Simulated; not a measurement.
# C4H6CrS4 at 2 levels of theory: results, times and hardware

C4H6CrS4 has 15 atoms, and is taken here with a charge of +1 and with spin multiplicity 4, which need not be its ground state. A run at the r²SCAN-D4/def2-SVP level (189 basis functions) finished in 5.4 s, on 8 threads of an AMD EPYC 7R43 (Zen 3). Every run below took under a minute.

Neighbour distances include: Cr–S 2.32 to 2.51 Å, Cr–C 2.06 Å, C–S 1.59 to 1.72 Å, C–C 1.34 to 1.47 Å. No bond of normal length joins C4H4CrS4, H and H, which come within 0.78 Å. Single points, computed with an electronic-structure code. Settings: unrestricted. Hardware for each run: 8 threads of an AMD EPYC 7R43 (Zen 3).

| Method | Basis | Energy (hartree) | Wall time | Notes |
| --- | --- | --- | --- | --- |
| r²SCAN-D4 | def2-SVP (189 functions) | −2792.06856 | 5.4 s | no search from other starts |
| HF | STO-3G (80 functions) | −2758.06051 | 29 s |  |

No cost ratio is given, since the runs differ in settings. ⟨S²⟩ of the unrestricted determinant reaches 5.29, against 3.75 for a pure spin state.

The r²SCAN-D4/def2-SVP run was launched with `dft run input.yaml --threads 8 --pin off --max-ram 13920MiB --events-out events.jsonl --progress --plain --runs-dir runs`.

Each time is the wall time of a single run on a shared host, where other jobs can slow it. The times of the program are those of a development build of December 2026. Unless noted, its times include a search for a lower state from other starts. Results belong to these settings; their convergence is not shown here.
